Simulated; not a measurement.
# Timings for CaGa95N96: PBE, HSE06 and more

The system is a supercell of composition CaGa95N96 with a charge of −1 per cell. A run at the HSE06 level (192 atoms, 1×1×1 shifted k mesh) finished in 5.2 min, on one NVIDIA GB300 GPU and 8 threads of an Arm Neoverse V2. Every run below took under ten minutes.

Cell: 192 atoms, edges of 12.731, 16.538 and 10.371 Å, angles of 90°, 11.37 Å³ per atom. Single points with forces, populations and analysis of states, computed with an electronic-structure code. Settings: a 1×1×1 shifted k mesh; no spin polarisation; symmetry off.
- LDA (plane waves to 420 eV with PAW): 12 s on one NVIDIA H100 GPU and 4 threads of an AMD EPYC 7R13 (Zen 3); gap 2.56 eV, largest force 0.069 eV/Å
- PBE (plane waves to 420 eV with PAW): 13 s on one NVIDIA H100 GPU and 4 threads of an AMD EPYC 7R13 (Zen 3); gap 2.58 eV, largest force 0.073 eV/Å
- r²SCAN (plane waves to 500 eV with PAW): 23 s on one NVIDIA H100 GPU and 4 threads of an AMD EPYC 7R13 (Zen 3); gap 2.99 eV, largest force 0.127 eV/Å
- HSE06 (plane waves to 420 eV with PAW): 5.2 min on one NVIDIA GB300 GPU and 8 threads of an Arm Neoverse V2; gap 3.89 eV, largest force 0.110 eV/Å
- PBE0 (plane waves to 420 eV with PAW): 7.4 min on one NVIDIA H100 GPU and 4 threads of an AMD EPYC 7R13 (Zen 3); gap 4.61 eV, largest force 0.114 eV/Å

No ratio to PBE is drawn for r²SCAN, HSE06 or PBE0, because of different hardware or settings or a GPU on a shared host. From PBE to HSE06 the gap goes from 2.58 to 3.89 eV.

The HSE06 run was launched with `dft run in.yaml --threads 8 --pin off --max-ram 118750MiB --runs-dir r --events-out ev --progress --plain --backend cuda --devices 0,`.

Times are wall-clock times, each measured once on a shared host, where other jobs can slow it. Other jobs may have used the GPU too. The times of the program are those of a development build of December 2026. Gaps lie between the cell's highest filled and lowest empty level on the k mesh. Results belong to these settings; their convergence is not shown here.
